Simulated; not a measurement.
# How long does HSE06 take for SrHOBr?

The system is a crystal of composition SrHOBr. A run at the HSE06 level (8 atoms, 4×4×2 k mesh) needed 70 s, on 4 threads of an Intel Xeon Platinum 8488C (Sapphire Rapids).

Cell: 8 atoms, space group C2/m, edges of 5.947, 5.947 and 7.285 Å, angles of 105.8°, 105.8° and 42.4°, 20.78 Å³ per atom. Single points with forces, stress and bands on a path, computed with an electronic-structure code. Settings: no spin polarisation. Each run used 4 threads of an Intel Xeon Platinum 8488C (Sapphire Rapids).

| Method | Basis | k mesh | Gap (eV) | Pressure (GPa) | Largest force (eV/Å) | Wall time | Notes |
| --- | --- | --- | --- | --- | --- | --- | --- |
| PBE | PAW, 420 eV | 6×6×4 | 4.40 | 1.2 | 0.421 | 4.4 s |  |
| r²SCAN | PAW, 500 eV | 6×6×4 | 5.05 | 0.0 | 0.003 | 7.3 s | also fields on a grid |
| HSE06 | PAW, 420 eV | 4×4×2 | 5.74 | 0.2 | 0.160 | 70 s |  |
| PBE0 | PAW, 420 eV | 4×4×2 | 6.46 | 0.1 | 0.159 | 57 s |  |

No ratio to PBE is drawn for r²SCAN, HSE06 or PBE0, since the runs differ in settings.

Starting cell: 8 atoms, space group C2/m, edges of 6.040, 6.040 and 7.417 Å, angles of 106.5°, 106.5° and 41.9°, 21.53 Å³ per atom. Relaxation of cell and atoms, computed with an electronic-structure code. Settings: plane waves to 500 eV with PAW; a 6×6×4 k mesh; no spin polarisation. r²SCAN took 38 s on 4 threads of an Intel Xeon Platinum 8488C (Sapphire Rapids). Result: relaxed volume 20.78 Å³/atom, gap 5.05 eV.

The HSE06 run was launched with `dft run input.yaml --threads 4 --pin off --max-ram 5529MiB --backend cpu --events-out ev --progress --plain --runs-dir out`.

Times are wall-clock times, each measured once on a host shared with other jobs, which makes it rough. The program was a development build of December 2026, and later builds may differ in speed. Gaps are read on the k mesh, which can miss the band edges. Results belong to these settings; their convergence is not shown here.
